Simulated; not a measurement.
# C2H4OS at 14 levels of theory: results, times and hardware

C2H4OS (SMILES CSC=O) has 8 atoms, and is taken here as neutral and with spin multiplicity 1. A run at the CCSD(T)/def2-TZVPP level (191 basis functions) finished in 55 s, on 2 threads of an Arm Neoverse V1.

Neighbour distances: C–S 1.75 to 1.79 Å, C–O 1.20 Å, C–H 1.09 to 1.11 Å. Single points, computed with an electronic-structure code. Each one ran with 2 threads of an Arm Neoverse V1.

| Method | Basis | Energy (hartree) | Correlation energy (hartree) | HOMO–LUMO gap (eV) | Dipole (D) | Wall time | Notes |
| --- | --- | --- | --- | --- | --- | --- | --- |
| LDA | def2-TZVPP (191 functions) | −549.46926 | – | 4.28 | – | 1.2 s |  |
| revPBE-D4 | def2-TZVPP (191 functions) | −552.01407 | – | 4.40 | – | 1.9 s |  |
| B97M-V | def2-TZVPP (191 functions) | −551.98606 | – | 5.12 | – | 8.0 s |  |
| r²SCAN-D4 | def2-TZVPP (191 functions) | −551.99950 | – | 4.87 | 1.70 | 4.7 s | also forces |
| CAM-B3LYP-D4 | def2-TZVPP (191 functions) | −552.05195 | – | 9.27 | – | 3.0 s |  |
| HSE06-D4 | def2-TZVPP (191 functions) | −551.78189 | – | 6.00 | – | 2.7 s |  |
| PBE0-D4 | def2-TZVPP (191 functions) | −551.79740 | – | 6.78 | – | 2.6 s |  |
| PBE-QIDH | def2-TZVPP (191 functions) | −551.68127 | – | – | – | 4.9 s | 8 frozen orbitals |
| MP2 | def2-QZVPP (361 functions) | −551.34074 | −0.79645 | – | – | 17 s | 8 frozen orbitals |
| RPA@PBE | def2-TZVPP (191 functions) | −551.67414 | −1.20078 | – | – | 4.7 s | 8 frozen orbitals |
| CCSD(T) | def2-TZVPP (191 functions) | −551.33146 | −0.80557 | – | – | 55 s | 8 frozen orbitals |

At the same numerical settings on the same kind of machine, PBE-QIDH/def2-TZVPP took about 4.1 times as long as LDA/def2-TZVPP, RPA@PBE/def2-TZVPP about 3.9 times and CCSD(T)/def2-TZVPP about 46 times. No ratio to LDA/def2-TZVPP is drawn for r²SCAN-D4/def2-TZVPP or MP2/def2-QZVPP, since the runs differ in settings.

Neighbour distances at the start: C–S 1.78 to 1.82 Å, C–O 1.21 Å, C–H 1.11 to 1.13 Å. Geometry optimisations, run with an electronic-structure code.

| Method | Basis | Energy (hartree) | Dipole (D) | Wall time | Hardware | Notes |
| --- | --- | --- | --- | --- | --- | --- |
| PBE-D4 | def2-SVP (80 functions) | −551.44585 | 1.41 | 24 s | 2 threads, Intel Xeon Platinum 8375C (Ice Lake) |  |
| r²SCAN-D4 | def2-TZVPP (191 functions) | −551.99961 | 1.68 | 20 s | 4 threads, Intel Xeon Platinum 8559C (Emerald Rapids) |  |
| B3LYP-D4 | def2-TZVPP (191 functions) | −552.13859 | 1.73 | 12 s | 4 threads, Intel Xeon Platinum 8559C (Emerald Rapids) |  |
| B2PLYP | def2-TZVPP (191 functions) | −551.86122 | – | 63 s | 4 threads, Intel Xeon Platinum 8488C (Sapphire Rapids) | 8 frozen orbitals |

No ratio to PBE-D4/def2-SVP is drawn for r²SCAN-D4/def2-TZVPP, B3LYP-D4/def2-TZVPP or B2PLYP/def2-TZVPP, since the runs differ in hardware and settings.

The CCSD(T)/def2-TZVPP run was launched with `dft run in.yaml --threads 2 --pin off --events-out ev --progress --plain --max-ram 4352MiB`.

Each time is the wall time of a single run on a host shared with other jobs, which makes it rough. The times of the program are those of a development build of December 2026. Unless noted, its times include a search for a lower state from other starts. Results belong to these settings; their convergence is not shown here.
